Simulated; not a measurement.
# How long does CCSD(T) take for C4H8FNO?

C4H8FNO (SMILES CNC(=O)C(C)F) has 15 atoms, and is taken here as neutral and with spin multiplicity 1. A run at the CCSD(T)/def2-SVP level (138 basis functions) needed 32 s, on 4 threads of an Arm Neoverse V1. Every run below took under a minute.

Neighbour distances include: C–F 1.39 Å, C–O 1.22 Å, C–N 1.35 to 1.44 Å, C–C 1.51 to 1.53 Å. Single points, run with an electronic-structure code. Each run used 4 threads of an Arm Neoverse V1.
- MP2 (def2-TZVPP, 329 functions; 7 frozen orbitals): 7.8 s; energy −386.41496 hartree, correlation energy −1.35848 hartree
- CCSD(T) (def2-SVP, 138 functions; 7 frozen orbitals): 32 s; energy −385.77616 hartree, correlation energy −1.16945 hartree

No ratio is drawn from the two times, since the runs differ in settings.

Another geometry was used too. Neighbour distances include: C–F 1.38 Å, C–O 1.21 Å, C–N 1.35 to 1.44 Å, C–C 1.52 to 1.54 Å. Single point, computed with an electronic-structure code. Settings: def2-SVP (138 functions); no search from other starts. r²SCAN-D4 took 1.8 s on 4 threads of an Arm Neoverse V1. Result: energy −386.57471 hartree.

The CCSD(T)/def2-SVP run was launched with `dft run input.yaml --threads 4 --pin off --max-ram 7830MiB --events-out events.jsonl --progress --plain --runs-dir runs`.

Times are wall-clock times, each measured once on a shared host, where other jobs can slow it. The program was a development build of December 2026, and later builds may differ in speed. Unless noted, its times include a search for a lower state from other starts. The results hold for the settings shown, and need not be converged.
